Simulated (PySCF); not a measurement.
# Timings for C6H8O: BP86 and PBE0

C6H8O (SMILES C=C=CCC(C)=O) has 15 atoms, and is taken here as neutral and with spin multiplicity 1. An NMR calculation at the PBE0/pcSseg-1 level (159 basis functions) finished in 41 s in PySCF, on 1 thread of an Intel Xeon at 2.5 GHz. Every run below took under a minute.

Neighbour distances: C–O 1.20 Å, C–C 1.29 to 1.52 Å, C–H 1.08 to 1.09 Å. NMR calculation, run with PySCF 2.14.0 (with in-house routines). Settings: pcSseg-1 (159 functions); density fitting. PBE0 took 41 s on 1 thread of an Intel Xeon at 2.5 GHz. Result: mean C shielding 73.7 ppm, mean H shielding 28.21 ppm, HOMO–LUMO gap 6.67 eV.

Neighbour distances: C–O 1.20 Å, C–C 1.29 to 1.52 Å, C–H 1.08 to 1.09 Å. NMR calculation with field gradients and a triplet excitation, computed with PySCF 2.14.0 (with in-house routines). Settings: pcSseg-1 (159 functions); density fitting. BP86 took 23 s on 1 thread of an Arm Neoverse V2. Result: mean C shielding 69.8 ppm, mean H shielding 28.23 ppm, HOMO–LUMO gap 3.77 eV.

Times are wall-clock times, each measured once on a shared host, where other jobs can slow it. Results belong to these settings; their convergence is not shown here.
